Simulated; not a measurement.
How long does r²SCAN take for TiTlPS5?

The system is a periodic cell of composition TiTlPS5. A run at the r²SCAN level (16 atoms, 4×4×3 k mesh) needed 6.4 min, on 1 thread of an Arm Neoverse N1.

Cell: 16 atoms, space group P-1, edges of 6.747, 7.117 and 9.407 Å, angles of 106.8°, 99.7° and 91.6°, 26.55 Å³ per atom. Single points with forces, stress, populations and field gradients, computed with an electronic-structure code. Settings: a 4×4×3 k mesh; no spin polarisation. Hardware for each run: 1 thread of an Arm Neoverse N1.

Method  Basis        Gap (eV)  Pressure (GPa)  Largest force (eV/Å)  Wall time
PBE     PAW, 420 eV  1.19      0.2             0.131                 3.1 min
r²SCAN  PAW, 500 eV  1.41      −1.0            0.189                 6.4 min

No cost ratio is given, since the runs differ in settings.

The r²SCAN run was launched with:
    dft run input.yaml --threads 1 --pin off --max-ram 3072MiB --backend cpu --events-out ev --progress --plain --runs-dir out

Times are wall-clock times, each measured once on a host shared with other jobs, which makes it rough. The program was a development build of December 2026, and later builds may differ in speed. Gaps are read on the k mesh, which can miss the band edges. The results hold for the settings shown, and need not be converged.
